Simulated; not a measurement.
# CH3F3MoOS: results and run times by method

CH3F3MoOS has 10 atoms, and is taken here as neutral and with spin multiplicity 1. A run at the CCSD(T)/def2-SVP level (134 basis functions) took 51 s, on 2 threads of an Intel Xeon Platinum 8488C (Sapphire Rapids).

Neighbour distances include: Mo–S 2.11 Å, Mo–F 1.83 to 2.42 Å, Mo–O 1.66 Å, C–F 1.40 Å. Single points, run with an electronic-structure code. Settings: core potential. Each run used 2 threads of an Intel Xeon Platinum 8488C (Sapphire Rapids).
- MP2 (def2-TZVPP, 295 functions; 10 frozen orbitals): 17 s; energy −880.11260 hartree, correlation energy −1.97351 hartree
- CCSD(T) (def2-SVP, 134 functions; 10 frozen orbitals): 51 s; energy −878.95619 hartree, correlation energy −1.50914 hartree

No cost ratio is given, since the runs differ in settings.

The CCSD(T)/def2-SVP run was launched with `dft run input.yaml --threads 2 --pin off --max-ram 6090MiB --events-out events.jsonl --progress --plain --runs-dir runs`.

Times are wall-clock times, each measured once on a shared host, where other jobs can slow it. The times of the program are those of a development build of December 2026. Unless noted, its times include a search for a lower state from other starts. The results hold for the settings shown, and need not be converged.
